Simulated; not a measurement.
# How long does r²SCAN take for C4H6N2SSe?

C4H6N2SSe (SMILES CCSc1cn[se]n1) has 14 atoms, and is taken here as neutral and with spin multiplicity 1. A run at the r²SCAN-D4/def2-SVP level (164 basis functions) finished in 2.8 s, on 4 threads of an Arm Neoverse V2.

Neighbour distances include: N–Se 1.77 Å, C–S 1.74 to 1.83 Å, C–N 1.30 to 1.31 Å, C–C 1.43 to 1.51 Å. Single points, computed with an electronic-structure code. Each run used 4 threads of an Arm Neoverse V2.
- r²SCAN-D4 (def2-SVP, 164 functions; no search from other starts): 2.8 s; energy −3064.46702 hartree
- HF (STO-3G, 63 functions): 0.34 s; energy −3027.30697 hartree

No cost ratio is given, since the runs differ in settings.

The r²SCAN-D4/def2-SVP run was launched with `dft run input.yaml --threads 4 --pin off --max-ram 7830MiB --events-out events.jsonl --progress --plain --runs-dir runs`.

Each time is the wall time of a single run on a host shared with other jobs, which makes it rough. The program was a development build of December 2026, and later builds may differ in speed. Unless noted, its times include a search for a lower state from other starts. Results belong to these settings; their convergence is not shown here.
